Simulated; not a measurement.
# How long does CCSD(T) take for BSiHCl?

BSiHCl has 4 atoms, and is taken here as neutral and with spin multiplicity 2. A run at the CCSD(T)/def2-TZVPP level (129 basis functions) needed 26 s, on 2 threads of an Arm Neoverse V1. Every run below took under a minute.

Neighbour distances: Si–Cl 2.45 Å, B–Cl 1.86 Å, B–Si 1.91 Å, B–H 1.18 Å. Single points, run with an electronic-structure code. Settings: def2-TZVPP (129 functions); unrestricted. Each one ran with 2 threads of an Arm Neoverse V1.

| Method | Energy (hartree) | Correlation energy (hartree) | Wall time | Notes |
| --- | --- | --- | --- | --- |
| PBE-D4 | −774.74002 | – | 1.9 s |  |
| r²SCAN-D4 | −775.03564 | – | 6.0 s |  |
| B3LYP-D4 | −775.15437 | – | 3.1 s |  |
| PBE0-D4 | −774.80466 | – | 3.1 s |  |
| ωB97M-V | −775.05666 | – | 10 s |  |
| CCSD(T) | −774.10020 | −0.43071 | 26 s | 11 frozen orbitals |

No ratio to PBE-D4 is drawn for the higher levels, because of different settings or searches for a lower state.

The CCSD(T) run was launched with `dft run in.yaml --threads 2 --pin off --events-out ev --progress --plain --max-ram 4352MiB`.

Each time is the wall time of a single run on a host shared with other jobs, which makes it rough. The program was a development build of December 2026, and later builds may differ in speed. Unless noted, its times include a search for a lower state from other starts. The results hold for the settings shown, and need not be converged.
